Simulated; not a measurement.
# How long does PBE0 take for C2H6GeOS?

C2H6GeOS (SMILES [OH][GeH]1[CH2]S[CH2]1) has 11 atoms, and is taken here as neutral and with spin multiplicity 1. A geometry optimisation at the PBE0-D4/def2-SVP level (122 basis functions) needed 72 s, on 2 threads of an Intel Xeon Platinum 8488C (Sapphire Rapids). Every run below took under five minutes.

Neighbour distances at the start include: Ge–O 1.73 Å, Ge–C 1.94 to 1.95 Å, C–S 1.79 to 1.81 Å, Ge–H 1.58 Å. Geometry optimisations, computed with an electronic-structure code. Settings: def2-SVP (122 functions).

| Method | Energy (hartree) | Dipole (D) | Wall time | Hardware |
| --- | --- | --- | --- | --- |
| PBE-D4 | −2629.07626 | 1.21 | 16 s | 4 threads, Intel Xeon Platinum 8488C (Sapphire Rapids) |
| PBE0-D4 | −2629.17636 | 1.08 | 72 s | 2 threads, Intel Xeon Platinum 8488C (Sapphire Rapids) |

No ratio is drawn from the two times, since the runs differ in hardware and settings.

The PBE0-D4 run was launched with `dft run input.yaml --threads 2 --pin off --max-ram 3072MiB --backend cpu --events-out ev --progress --plain --runs-dir out`.

Times are wall-clock times, each measured once on a shared host, where other jobs can slow it. The times of the program are those of a development build of December 2026. Unless noted, its times include a search for a lower state from other starts. Results belong to these settings; their convergence is not shown here.
